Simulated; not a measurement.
# What r²SCAN and CCSD(T) cost for C5H5ClOS

C5H5ClOS (SMILES COc1cscc1Cl) has 13 atoms, and is taken here as neutral and with spin multiplicity 1. A run at the CCSD(T)/def2-SVP level (145 basis functions) took 32 s, on 4 threads of an Arm Neoverse V1. Every run below took under a minute.

Neighbour distances include: C–Cl 1.72 Å, C–S 1.72 to 1.73 Å, C–O 1.34 to 1.41 Å, C–C 1.37 to 1.44 Å. Single points, computed with an electronic-structure code. Each run used 4 threads of an Arm Neoverse V1.

| Method | Basis | Energy (hartree) | Correlation energy (hartree) | Wall time | Notes |
| --- | --- | --- | --- | --- | --- |
| MP2 | def2-TZVPP (340 functions) | −1125.62902 | −1.40148 | 12 s | 16 frozen orbitals |
| CCSD(T) | def2-SVP (145 functions) | −1124.82919 | −1.20768 | 32 s | 16 frozen orbitals |

No ratio is drawn from the two times, since the runs differ in settings.

Another geometry was used too. Neighbour distances include: C–Cl 1.71 Å, C–S 1.72 Å, C–O 1.35 to 1.41 Å, C–C 1.36 to 1.43 Å. Single point, run with an electronic-structure code. Settings: def2-SVP (145 functions); no search from other starts. r²SCAN-D4 took 5.4 s on 2 threads of an Intel Xeon at 2.5 GHz (Skylake/Cascade Lake). Result: energy −1126.45550 hartree, HOMO–LUMO gap 4.51 eV.

The CCSD(T)/def2-SVP run was launched with `dft run input.yaml --threads 4 --pin off --max-ram 7830MiB --events-out events.jsonl --progress --plain --runs-dir runs`.

Each time is the wall time of a single run on a host shared with other jobs, which makes it rough. The times of the program are those of a development build of December 2026. Unless noted, its times include a search for a lower state from other starts. The results hold for the settings shown, and need not be converged.
